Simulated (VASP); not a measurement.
# How long does r²SCAN take for B6Se?

The system is a crystal of composition B6Se. A run at the r²SCAN level (7 atoms, 8×8×8 k mesh) took 1.8 min in VASP, with 1 MPI rank on an AMD EPYC (Zen 5). Every run below took under five minutes.

Cell: 7 atoms, space group Pm-3m, edges of 4.093 Å, angles of 90°, 9.80 Å³ per atom. Single point with forces, stress and fields on a grid, run with VASP 6.6.1. Settings: plane waves to 550 eV with PAW (B, Se); an 8×8×8 k mesh; no spin polarisation. r²SCAN took 1.8 min with 1 MPI rank on an AMD EPYC (Zen 5). Result: no gap, pressure 14.7 GPa, largest force 3.061 eV/Å.

The forces show that the atoms are well away from equilibrium. The time of r²SCAN includes a first step with PBE, which took 30 s.

Another cell: 7 atoms, space group Pm-3m, edges of 3.983 Å, angles of 90°, 9.03 Å³ per atom. Single point with forces, stress and fields on a grid, run with VASP 6.6.1. Settings: plane waves to 500 eV with PAW (B, Se); a 7×7×7 k mesh; no spin polarisation. PBE took 30 s with 1 MPI rank on an Intel Xeon (Emerald Rapids). Result: no gap, pressure 31.9 GPa, largest force 3.647 eV/Å.

The forces show that the atoms are well away from equilibrium.

Each step of the r²SCAN run was launched with `mpirun -np 1 vasp_std > vasp.out`.

Each time is the wall time of a single run on a shared host, where other jobs can slow it. The results hold for the settings shown, and need not be converged.
